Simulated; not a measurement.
# C5H10S at 2 levels of theory: results, times and hardware

C5H10S (SMILES CC1CCSC1) has 16 atoms, and is taken here as neutral and with spin multiplicity 3, which need not be its ground state. A run at the B3LYP/def2-mTZVPP level (172 basis functions) took 9.5 s, on 2 threads of an AMD EPYC 7R13 (Zen 3). Every run below took under ten seconds.

Neighbour distances: C–S 1.82 Å, C–C 1.52 Å, C–H 1.09 to 1.10 Å. Single points with forces, computed with an electronic-structure code. Each run used 2 threads of an AMD EPYC 7R13 (Zen 3).
- B3LYP (def2-mTZVPP, 172 functions; unrestricted): 9.5 s; energy −594.65459 hartree, dipole 1.77 D
- revPBE0-D3(BJ)-ATM (def2-SVP, 138 functions; restricted open-shell): 8.5 s; energy −594.18303 hartree, dipole 1.06 D

No cost ratio is given, since the runs differ in settings.

The B3LYP/def2-mTZVPP run was launched with `dft run in.yaml --threads 2 --pin off --events-out ev --progress --plain --max-ram 22528MiB --backend cpu`.

Times are wall-clock times, each measured once on a host shared with other jobs, which makes it rough. The program was a development build of December 2026, and later builds may differ in speed. Unless noted, its times include a search for a lower state from other starts. The results hold for the settings shown, and need not be converged.
